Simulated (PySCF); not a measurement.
# How long does PBE0 take for C6H5F?

C6H5F (SMILES C#CC1CC1=CF) has 12 atoms, and is taken here as neutral and with spin multiplicity 1. A TDDFT calculation at the PBE0/def2-SVPD level (183 basis functions) took 22 s in PySCF, on 1 thread of an Intel Xeon Platinum 8488C (Sapphire Rapids).

Neighbour distances: C–F 1.35 Å, C–C 1.20 to 1.52 Å, C–H 1.05 to 1.09 Å. TDDFT calculations with polarisability, run with PySCF 2.14.0 (with in-house routines). Settings: density fitting.

| Method | Basis | Lowest singlet excitation (eV) | HOMO–LUMO gap (eV) | Wall time | Hardware | Notes |
| --- | --- | --- | --- | --- | --- | --- |
| PBE0 | def2-SVPD (183 functions) | 6.11 | 7.37 | 22 s | 1 thread, Intel Xeon Platinum 8488C (Sapphire Rapids) | 6 singlets and 2 triplets |
| WP04 | def2-SVP (123 functions) | 5.90 | 6.41 | 5.9 s | 1 thread, Intel Xeon 6975P-C (Granite Rapids) | 1 singlet and 2 triplets; Tamm–Dancoff |

No ratio is drawn from the two times, since the runs differ in hardware and settings.

Times are wall-clock times, each measured once on a shared host, where other jobs can slow it. The results hold for the settings shown, and need not be converged.
